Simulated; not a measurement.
# Timings for AlBN: PBE, CCSDT(Q) and more

AlBN has 3 atoms, and is taken here with a charge of +1 and with spin multiplicity 5, which need not be its ground state. A run at the CCSDT(Q)/cc-pVTZ level (94 basis functions) took 23 s, on one NVIDIA H100 GPU and 2 threads of an AMD EPYC 7R13 (Zen 3). Every run below took under a minute.

Neighbour distances: Al–B 2.04 Å, B–N 1.33 Å. Single points, run with an electronic-structure code. Settings: cc-pVTZ (94 functions); unrestricted.

| Method | Energy (hartree) | Correlation energy (hartree) | Wall time | Hardware | Notes |
| --- | --- | --- | --- | --- | --- |
| PBE | −321.26200 | – | 11 s | 1 × NVIDIA H100 + 2 threads, AMD EPYC 7R13 (Zen 3) |  |
| revPBE | −321.43585 | – | 18 s | 1 × NVIDIA H100 + 2 threads, AMD EPYC 7R13 (Zen 3) |  |
| r²SCAN | −321.43610 | – | 9.0 s | 1 × NVIDIA H100 + 2 threads, AMD EPYC 7R13 (Zen 3) |  |
| HF | −320.64681 | – | 3.4 s | 1 thread, AMD EPYC 7R13 (Zen 3) |  |
| B3LYP | −321.52659 | – | 14 s | 1 × NVIDIA H100 + 2 threads, AMD EPYC 7R13 (Zen 3) |  |
| PBE0 | −321.29564 | – | 3.6 s | 1 × NVIDIA H100 + 2 threads, AMD EPYC 7R13 (Zen 3) |  |
| ωB97M-V | −321.46646 | – | 7.0 s | 1 × NVIDIA H100 + 2 threads, AMD EPYC 7R13 (Zen 3) |  |
| B2PLYP | −321.32366 | – | 5.5 s | 1 × NVIDIA H100 + 2 threads, AMD EPYC 7R13 (Zen 3) | 7 frozen orbitals |
| RPA@PBE | −321.05414 | −0.43420 | 4.1 s | 1 × NVIDIA H100 + 2 threads, AMD EPYC 7R13 (Zen 3) | 7 frozen orbitals |
| CCSD(T) | −320.89396 | −0.24715 | 6.5 s | 1 × NVIDIA H100 + 2 threads, AMD EPYC 7R13 (Zen 3) | 7 frozen orbitals |
| CCSDT(Q) | −320.89600 | −0.24918 | 23 s | 1 × NVIDIA H100 + 2 threads, AMD EPYC 7R13 (Zen 3) | 7 frozen orbitals |

No ratio to PBE is drawn for the higher levels, because of searches for a lower state. CCSDT(Q) lies 2.04 millihartree below CCSD(T).

The CCSDT(Q) run was launched with `dft run in.yaml --threads 2 --pin off --events-out ev --progress --plain --max-ram 16896MiB --backend cuda --devices 0, --max-vram 18GiB`.

Times are wall-clock times, each measured once on a shared host, where other jobs can slow it. Other jobs may have used the GPU too. The times of the program are those of a development build of December 2026. Unless noted, its times include a search for a lower state from other starts. Results belong to these settings; their convergence is not shown here.
